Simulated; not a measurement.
C2H6GaNO: results and run times by method

C2H6GaNO (SMILES COC=[N][GaH2]) has 11 atoms, and is taken here as neutral and with spin multiplicity 1. A run at the CCSD(T)/def2-TZVPP level (256 basis functions) needed 2.3 min, on 4 threads of an Intel Xeon Platinum 8488C (Sapphire Rapids). Every run below took under five minutes.

Neighbour distances include: Ga–N 1.81 Å, C–O 1.34 to 1.42 Å, C–N 1.24 Å, Ga–H 1.56 Å. Single points, computed with an electronic-structure code. Each one ran with 4 threads of an Intel Xeon Platinum 8488C (Sapphire Rapids).

Method     Basis                       Energy (hartree)  Correlation energy (hartree)  HOMO–LUMO gap (eV)  Dipole (D)  Wall time  Notes
BLYP-D4    def2-TZVPP (256 functions)  −2134.73886       –                             3.95                –           2.2 s
revPBE-D4  def2-TZVPP (256 functions)  −2134.53660       –                             4.05                –           1.6 s
B97M-V     def2-TZVPP (256 functions)  −2134.31923       –                             4.38                –           6.0 s
r²SCAN-D4  def2-TZVPP (256 functions)  −2134.59205       –                             4.52                0.53        3.4 s      also forces
BHLYP-D4   def2-TZVPP (256 functions)  −2134.57735       –                             7.96                –           2.5 s
HSE06-D4   def2-TZVPP (256 functions)  −2134.21428       –                             5.28                –           2.8 s
PBE0-D4    def2-TZVPP (256 functions)  −2134.22613       –                             6.04                –           2.9 s
PBE-QIDH   def2-TZVPP (256 functions)  −2133.85093       –                             –                   –           5.5 s      13 frozen orbitals
MP2        def2-QZVPP (497 functions)  −2133.20516       −1.29992                      –                   –           20 s       13 frozen orbitals
RPA@PBE    def2-TZVPP (256 functions)  −2133.36555       −1.59208                      –                   –           6.5 s      13 frozen orbitals
CCSD(T)    def2-TZVPP (256 functions)  −2132.92001       −1.06523                      –                   –           2.3 min    13 frozen orbitals

With matching settings and hardware, PBE-QIDH/def2-TZVPP took about 2.5 times as long as BLYP-D4/def2-TZVPP, RPA@PBE/def2-TZVPP about 2.9 times and CCSD(T)/def2-TZVPP about 64 times. No ratio to BLYP-D4/def2-TZVPP is drawn for r²SCAN-D4/def2-TZVPP or MP2/def2-QZVPP, since the runs differ in settings.

The CCSD(T)/def2-TZVPP run was launched with:
    dft run in.yaml --threads 4 --pin off --events-out ev --progress --plain --max-ram 10444MiB

Each time is the wall time of a single run on a host shared with other jobs, which makes it rough. The program was a development build of December 2026, and later builds may differ in speed. Unless noted, its times include a search for a lower state from other starts. Results belong to these settings; their convergence is not shown here.
